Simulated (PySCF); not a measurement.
# Timings for C5H9F3OSi2: HSE06 and PBE0

C5H9F3OSi2 (SMILES C#C[SiH](C)O[SiH](C)C(F)(F)F) has 20 atoms, and is taken here as neutral and with spin multiplicity 1. An NMR calculation at the PBE0/6-31G* level (180 basis functions) needed 56 s in PySCF, on 1 thread of an Arm Neoverse N1. Every run below took under five minutes.

Neighbour distances include: Si–O 1.60 to 1.65 Å, Si–C 1.85 to 1.95 Å, C–F 1.35 Å, C–C 1.20 Å. NMR calculation, computed with PySCF 2.14.0 (with in-house routines). Settings: 6-31G* (180 functions); density fitting. PBE0 took 56 s on 1 thread of an Arm Neoverse N1. Result: mean C shielding 136.4 ppm, mean H shielding 30.72 ppm, HOMO–LUMO gap 8.01 eV.

Another geometry was used too. Neighbour distances include: Si–O 1.64 to 1.67 Å, Si–C 1.84 to 1.94 Å, C–F 1.35 to 1.36 Å, C–C 1.21 Å. Single point, computed with PySCF 2.14.0 (with in-house routines). Settings: 6-31G* (180 functions); density fitting. HSE06 took 68 s on 1 thread of an Arm Neoverse N1. Result: energy −1148.92549 hartree, HOMO–LUMO gap 7.12 eV, dipole 3.19 D.

Times are wall-clock times, each measured once on a host shared with other jobs, which makes it rough. The results hold for the settings shown, and need not be converged.
